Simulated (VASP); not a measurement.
Timings for Ba15As8O4: PBEsol and r²SCAN

The system is a supercell of composition Ba15As8O4 with a charge of −2 per cell. A run at the r²SCAN level (27 atoms, 1×1×1 k mesh) finished in 9.9 min in VASP, with 1 MPI rank on an AMD EPYC 7R13 (Zen 3).

Cell: 27 atoms, edges of 10.200, 10.200 and 9.277 Å, angles of 106°, 106° and 90°, 32.94 Å³ per atom. Single point with forces and stress, computed with VASP 6.6.1. Settings: plane waves to 520 eV with PAW (As, Ba_sv, O); a 1×1×1 k mesh; no spin polarisation. PBEsol took 3.0 min with 1 MPI rank on an AMD EPYC 7R13 (Zen 3). Result: largest force 0.219 eV/Å.

Cell: 27 atoms, edges of 10.200, 10.200 and 9.277 Å, angles of 106°, 106° and 90°, 32.94 Å³ per atom. Its atoms' positions may differ from those above. Single point with forces and stress, computed with VASP 6.6.1. Settings: plane waves to 520 eV with PAW (As, Ba_sv, O); a 1×1×1 k mesh; no spin polarisation. r²SCAN took 9.9 min with 1 MPI rank on an AMD EPYC 7R13 (Zen 3). Result: largest force 0.330 eV/Å.

The time of r²SCAN includes a first step with PBE, which took 2.2 min.

Each step of the r²SCAN run was launched with:
    mpirun -np 1 vasp_gam > vasp.out

Each time is the wall time of a single run on a shared host, where other jobs can slow it. The 1×1×1 mesh is coarse, and a denser one would cost more. The results hold for the settings shown, and need not be converged.
